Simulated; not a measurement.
# The cost of calculations on Y32N32O

The system is a supercell of composition Y32N32O. A run at the HSE06 level (65 atoms, 1×1×1 shifted k mesh) needed 15 s, on one NVIDIA GB200 GPU and 8 threads of an Arm Neoverse V2. Every run below took under five minutes.

Cell: 65 atoms, edges of 9.713 Å, angles of 90°, 14.10 Å³ per atom. Single points with forces, populations and analysis of states, run with an electronic-structure code. Settings: a 1×1×1 shifted k mesh; no spin polarisation; symmetry off. Hardware for each run: one NVIDIA GB200 GPU and 8 threads of an Arm Neoverse V2.
- r²SCAN (plane waves to 500 eV with PAW): 3.9 s; gap 1.92 eV, largest force 0.325 eV/Å
- HSE06 (plane waves to 420 eV with PAW): 15 s; gap 2.59 eV, largest force 0.272 eV/Å

No ratio is drawn from the two times, since the runs differ in settings.

Starting cell: 65 atoms, edges of 9.713 Å, angles of 90°, 14.10 Å³ per atom. Its atoms' positions may differ from those above. Relaxation of the atoms, run with an electronic-structure code. Further output: populations and analysis of states. Settings: plane waves to 420 eV with PAW; a 1×1×1 shifted k mesh; no spin polarisation; symmetry off. HSE06 took 65 s on one NVIDIA GB300 GPU and 8 threads of an Arm Neoverse V2. Result: gap 2.59 eV.

The HSE06 (single point) run was launched with `dft run in.yaml --threads 8 --pin off --max-ram 118750MiB --runs-dir r --events-out ev --progress --plain --backend cuda --devices 0, --max-vram 170GiB`.

Each time is the wall time of a single run on a shared host, where other jobs can slow it. Other jobs may have used the GPU too. The times of the program are those of a development build of December 2026. Gaps lie between the cell's highest filled and lowest empty level on the k mesh. The results hold for the settings shown, and need not be converged.
